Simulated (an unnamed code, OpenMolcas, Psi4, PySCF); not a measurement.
# Timings for B2O2: PBE, CCSD(T) and more

B2O2 (SMILES O=BB=O) has 4 atoms, and is taken here as neutral and with spin multiplicity 3, which need not be its ground state. A run at the CCSD(T)/aug-cc-pVDZ level (92 basis functions) took 3.3 min in the unnamed code, on 1 thread of an Intel Xeon 6975P-C (Granite Rapids).

Neighbour distances: B–O 1.20 Å, B–B 1.64 Å. Single points, computed with the unnamed code. Settings: aug-cc-pVDZ (92 functions); unrestricted. Each one ran with 1 thread of an Intel Xeon 6975P-C (Granite Rapids).

| Method | Energy (hartree) | Correlation energy (hartree) | Wall time | Notes |
| --- | --- | --- | --- | --- |
| PBE | −199.81918 | – | 65 s |  |
| SVWN5 | −198.42265 | – | 29 s |  |
| HF | −199.02848 | – | 1.8 min |  |
| B3LYP | −200.04846 | – | 57 s |  |
| HSE06 | −199.79779 | – | 1.7 min |  |
| ωB97M-V | −199.97330 | – | 3.1 min |  |
| PBE-QIDH | −199.72647 | – | 2.7 min | 4 frozen orbitals |
| RPA@PBE | −199.76389 | −0.83081 | 1.9 min | 4 frozen orbitals |
| CCSD(T) | −199.53331 | −0.50483 | 3.3 min | 4 frozen orbitals |

No ratio to PBE is drawn for the higher levels, because of different settings or searches for a lower state.

The geometry is the same as above. Single points, run with Psi4 1.11. Settings: aug-cc-pVDZ (92 functions); unrestricted.

| Method | Energy (hartree) | Correlation energy (hartree) | Hardware | Notes |
| --- | --- | --- | --- | --- |
| revPBE | −199.99536 | – | 1 thread, Intel Xeon at 2.5 GHz (Skylake/Cascade Lake) | also forces |
| M06-L | −200.02402 | – | 1 thread, AMD EPYC 9R14 (Zen 4) |  |
| HF | −198.89708 | – | 1 thread, Intel Xeon Platinum 8259CL (Cascade Lake) | also forces |
| B3LYP | −200.03772 | – | 1 thread, Intel Xeon at 2.5 GHz (Skylake/Cascade Lake) | also forces |
| B2PLYP | −199.85056 | – | 1 thread, Intel Xeon at 2.5 GHz (Skylake/Cascade Lake) | 4 frozen orbitals; density fitting for correlation |
| MP2 | −199.42034 | −0.52326 | 1 thread, Intel Xeon Platinum 8259CL (Cascade Lake) | 4 frozen orbitals |
| MP3 | −199.40755 | −0.51047 | 1 thread, Intel Xeon at 2.5 GHz (Skylake/Cascade Lake) | 4 frozen orbitals |

On like hardware and at like settings, B3LYP took about as long as revPBE. No ratio to revPBE is drawn for the other higher levels, since the runs differ in hardware or settings.

The geometry is the same as above. Single points, run with PySCF 2.14.0. Settings: aug-cc-pVDZ (92 functions); unrestricted. Each run used 1 thread of an Arm Neoverse V1.

| Method | Energy (hartree) | Notes |
| --- | --- | --- |
| SVWN5 | −198.42265 |  |
| r²SCAN | −199.94146 |  |
| PBE0 | −199.80643 |  |
| B2PLYP | −199.86395 | 4 frozen orbitals |

The geometry is the same as above. Single points, computed with OpenMolcas 26.06. Settings: aug-cc-pVDZ (92 functions); unrestricted. Each run used 1 thread of an Arm Neoverse V2.

| Method | Energy (hartree) |
| --- | --- |
| PBE | −199.81918 |
| r²SCAN | −199.94146 |
| HF | −198.98599 |
| PBE0 | −199.80643 |

⟨S²⟩ of the unrestricted determinant reaches 2.33, against 2.00 for a pure spin state.

The CCSD(T) run was launched with `dft run job.yaml --threads 1 --pin off --max-ram 3480MiB --events-out events.jsonl --progress --plain --runs-dir runs`.

Each time is the wall time of a single run on a shared host, where other jobs can slow it. The times of the unnamed code are those of a development build of December 2026. Unless noted, its times include a search for a lower state from other starts. Results belong to these settings; their convergence is not shown here.
